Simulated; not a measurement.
C3H7O2: results and run times by method

C3H7O2 (SMILES O[CH+]CCO) has 12 atoms, and is taken here with a charge of +1 and with spin multiplicity 1. A run at the r²SCAN-D4/def2-SVP level (105 basis functions) finished in 2.8 s, on 2 threads of an Intel Xeon at 2.5 GHz (Skylake/Cascade Lake). Every run below took under ten seconds.

Neighbour distances: C–O 1.24 to 1.42 Å, C–C 1.46 to 1.54 Å, O–H 0.96 to 1.03 Å, C–H 1.09 to 1.10 Å. Single points, computed with an electronic-structure code. Hardware for each run: 2 threads of an Intel Xeon at 2.5 GHz (Skylake/Cascade Lake).

Method     Basis                     Energy (hartree)  Wall time  Notes
r²SCAN-D4  def2-SVP (105 functions)  −268.33858        2.8 s      no search from other starts
HF         STO-3G (32 functions)     −263.76119        0.37 s

No ratio is drawn from the two times, since the runs differ in settings.

The r²SCAN-D4/def2-SVP run was launched with:
    dft run input.yaml --threads 2 --pin off --max-ram 4350MiB --events-out events.jsonl --progress --plain --runs-dir runs

Times are wall-clock times, each measured once on a host shared with other jobs, which makes it rough. The times of the program are those of a development build of December 2026. Unless noted, its times include a search for a lower state from other starts. Results belong to these settings; their convergence is not shown here.
